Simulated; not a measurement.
# Timings for Al3P3H12: PBE, CCSD(T) and more

Al3P3H12 has 18 atoms, and is taken here with a charge of +1 and with spin multiplicity 2. A run at the CCSD(T)/def2-SVP level (168 basis functions) finished in 42 s, on 4 threads of an Intel Xeon 6975P-C (Granite Rapids), building on an earlier run.

Neighbour distances: Al–P 2.44 Å, P–H 1.42 Å, Al–H 1.59 Å. Single points, computed with an electronic-structure code. Settings: unrestricted; no search from other starts. Each one ran with 4 threads of an Intel Xeon 6975P-C (Granite Rapids).
- PBE-D4 (def2-TZVP, 294 functions; started from an earlier run): 8.5 s; energy −1757.46119 hartree
- PBE0-D4 (def2-TZVP, 294 functions): 73 s; energy −1757.61696 hartree
- r²SCANh-D4 (def2-TZVP, 294 functions; started from an earlier run): 69 s; energy −1758.17604 hartree
- CCSD(T) (def2-SVP, 168 functions; 30 frozen orbitals; started from an earlier run): 42 s; energy −1754.84999 hartree, correlation energy −0.72330 hartree

No ratio to PBE-D4/def2-TZVP is drawn for PBE0-D4/def2-TZVP, r²SCANh-D4/def2-TZVP or CCSD(T)/def2-SVP, because of different settings or a start from an earlier run. The T1 diagnostic reaches 0.054, so coupled cluster is less dependable here than usual.

The CCSD(T)/def2-SVP run was launched with `dft run in.yaml --threads 4 --pin off --events-out ev --progress --plain --max-ram 4787MiB`.

Times are wall-clock times, each measured once on a shared host, where other jobs can slow it. The program was a development build of December 2026, and later builds may differ in speed. Results belong to these settings; their convergence is not shown here.
